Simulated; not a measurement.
The cost of calculations on TcS2

The system is a periodic cell of composition TcS2. A run at the HSE06 level (12 atoms, 4×4×4 k mesh) needed 3.9 min, on one NVIDIA H100 GPU and 2 threads of an AMD EPYC 7R13 (Zen 3).

Cell: 12 atoms, space group P-1, edges of 6.372, 6.472 and 6.710 Å, angles of 63.3°, 76.5° and 61.1°, 18.03 Å³ per atom. Single points with forces, stress and bands on a path, run with an electronic-structure code. Settings: plane waves to 500 eV with PAW; no spin polarisation. Each one ran with one NVIDIA H100 GPU and 2 threads of an AMD EPYC 7R13 (Zen 3).

Method  k mesh  Gap (eV)  Pressure (GPa)  Largest force (eV/Å)  Wall time  Notes
PBE     6×6×4   0.95      2.9             0.184                 30 s       also fields on a grid
r²SCAN  6×6×4   1.05      1.2             0.060                 23 s       also fields on a grid
HSE06   4×4×4   1.53      −2.6            0.587                 3.9 min
PBE0    4×4×4   2.21      −2.6            0.587                 4.4 min    also fields on a grid

No ratio to PBE is drawn for r²SCAN, HSE06 or PBE0, since the runs differ in settings. The gap is 0.10 eV wider with r²SCAN than with PBE.

Starting cell: 12 atoms, space group P-1, edges of 6.362, 6.461 and 6.510 Å, angles of 62.2°, 76.2° and 61.2°, 17.28 Å³ per atom. Relaxation of cell and atoms, computed with an electronic-structure code. Settings: plane waves to 500 eV with PAW; a 4×4×4 k mesh; no spin polarisation. r²SCAN+rVV10 took 86 s on one NVIDIA H100 GPU and 2 threads of an AMD EPYC 7R13 (Zen 3). Result: relaxed volume 18.03 Å³/atom, gap 1.05 eV.

Times are wall-clock times, each measured once on a host shared with other jobs, which makes it rough. Other jobs may have used the GPU too. The times of the program are those of a development build of December 2026. Gaps are read on the k mesh, which can miss the band edges. Results belong to these settings; their convergence is not shown here.
